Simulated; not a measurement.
# How long does r²SCAN take for C5H3ClO?

C5H3ClO (SMILES C#CC1=C(Cl)OC1) has 10 atoms, and is taken here as neutral and with spin multiplicity 1. A run at the r²SCAN-D4/def2-SVP level (117 basis functions) finished in 2.5 s, on 2 threads of an Arm Neoverse V1. Every run below took under ten seconds.

Neighbour distances: C–Cl 1.68 Å, C–O 1.38 to 1.45 Å, C–C 1.20 to 1.52 Å, C–H 1.05 to 1.09 Å. Single points, run with an electronic-structure code. Each run used 2 threads of an Arm Neoverse V1.

| Method | Basis | Energy (hartree) | Wall time | Notes |
| --- | --- | --- | --- | --- |
| r²SCAN-D4 | def2-SVP (117 functions) | −727.09799 | 2.5 s | no search from other starts |
| HF | STO-3G (42 functions) | −717.02892 | 0.22 s |  |

No ratio is drawn from the two times, since the runs differ in settings.

The r²SCAN-D4/def2-SVP run was launched with `dft run input.yaml --threads 2 --pin off --max-ram 4350MiB --events-out events.jsonl --progress --plain --runs-dir runs`.

Times are wall-clock times, each measured once on a shared host, where other jobs can slow it. The times of the program are those of a development build of December 2026. Unless noted, its times include a search for a lower state from other starts. The results hold for the settings shown, and need not be converged.
